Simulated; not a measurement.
# K2Pt: results and run times by method

The system is a crystal of composition K2Pt. A run at the HSE06 level (3 atoms, 4×4×4 k mesh) finished in 19 s, on 4 threads of an Arm Neoverse N1. Every run below took under five minutes.

Cell: 3 atoms, space group Fm-3m, edges of 5.334 Å, angles of 60°, 35.77 Å³ per atom. Single points with forces and stress, computed with an electronic-structure code. Settings: no spin polarisation.

| Method | Basis | k mesh | Gap (eV) | Pressure (GPa) | Wall time | Hardware | Notes |
| --- | --- | --- | --- | --- | --- | --- | --- |
| PBE | PAW, 420 eV | 4×4×4 | 1.40 | 0.8 | 0.91 s | 4 threads, Arm Neoverse N1 |  |
| r²SCAN | PAW, 500 eV | 6×6×6 | 1.57 | 0.0 | 3.9 s | 4 threads, Arm Neoverse N1 | also bands on a path |
| HSE06 | PAW, 420 eV | 4×4×4 | 2.25 | 0.8 | 19 s | 4 threads, Arm Neoverse N1 |  |
| PBE0 | PAW, 420 eV | 4×4×4 | 2.87 | 0.8 | 53 s | 2 threads, Arm Neoverse V1 | also bands on a path and fields on a grid |

No ratio to PBE is drawn for r²SCAN, HSE06 or PBE0, because of different hardware or settings or a very short run. From PBE to HSE06 the gap goes from 1.40 to 2.25 eV.

The starting cell is the same as above. Relaxation of cell and atoms, run with an electronic-structure code. Settings: plane waves to 420 eV with PAW; a 4×4×4 k mesh; no spin polarisation. HSE06 took 69 s on 2 threads of an Arm Neoverse V1. Result: relaxed volume 37.43 Å³/atom, gap 2.17 eV.

Starting cell: 3 atoms, space group Fm-3m, edges of 5.420 Å, angles of 60°, 37.53 Å³ per atom. Relaxations of cell and atoms, computed with an electronic-structure code. Settings: a 6×6×6 k mesh; no spin polarisation. Each run used 2 threads of an Arm Neoverse V1.

| Method | Basis | Relaxed volume (Å³/atom) | Gap (eV) | Wall time |
| --- | --- | --- | --- | --- |
| LDA | PAW, 420 eV | 32.16 | 1.52 | 5.0 s |
| r²SCAN | PAW, 500 eV | 35.77 | 1.57 | 13 s |

No cost ratio is given, since the runs differ in settings.

The HSE06 (single point) run was launched with `dft run input.yaml --threads 4 --pin off --max-ram 4608MiB --backend cpu --events-out ev --progress --plain --runs-dir out`.

Each time is the wall time of a single run on a shared host, where other jobs can slow it. The program was a development build of December 2026, and later builds may differ in speed. Gaps are read on the k mesh, which can miss the band edges. The results hold for the settings shown, and need not be converged.
